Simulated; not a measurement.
# The cost of calculations on CH5ClGaSn

CH5ClGaSn has 9 atoms, and is taken here with a charge of +1 and with spin multiplicity 1. A run at the CCSD(T)/def2-SVP level (115 basis functions) took 11 s, on 2 threads of an Intel Xeon 6975P-C (Granite Rapids). Every run below took under a minute.

Neighbour distances include: Ga–Sn 2.57 Å, Sn–Cl 2.64 Å, Ga–Cl 2.34 Å, Ga–C 1.93 Å. Single points, computed with an electronic-structure code. Settings: core potential. Hardware for each run: 2 threads of an Intel Xeon 6975P-C (Granite Rapids).

| Method | Basis | Energy (hartree) | Correlation energy (hartree) | Wall time | Notes |
| --- | --- | --- | --- | --- | --- |
| MP2 | def2-TZVPP (241 functions) | −2637.61212 | −0.89555 | 5.4 s | 19 frozen orbitals |
| CCSD(T) | def2-SVP (115 functions) | −2636.89773 | −0.64014 | 11 s | 19 frozen orbitals |

No cost ratio is given, since the runs differ in settings.

The CCSD(T)/def2-SVP run was launched with `dft run input.yaml --threads 2 --pin off --max-ram 4350MiB --events-out events.jsonl --progress --plain --runs-dir runs`.

Times are wall-clock times, each measured once on a host shared with other jobs, which makes it rough. The times of the program are those of a development build of December 2026. Unless noted, its times include a search for a lower state from other starts. Results belong to these settings; their convergence is not shown here.
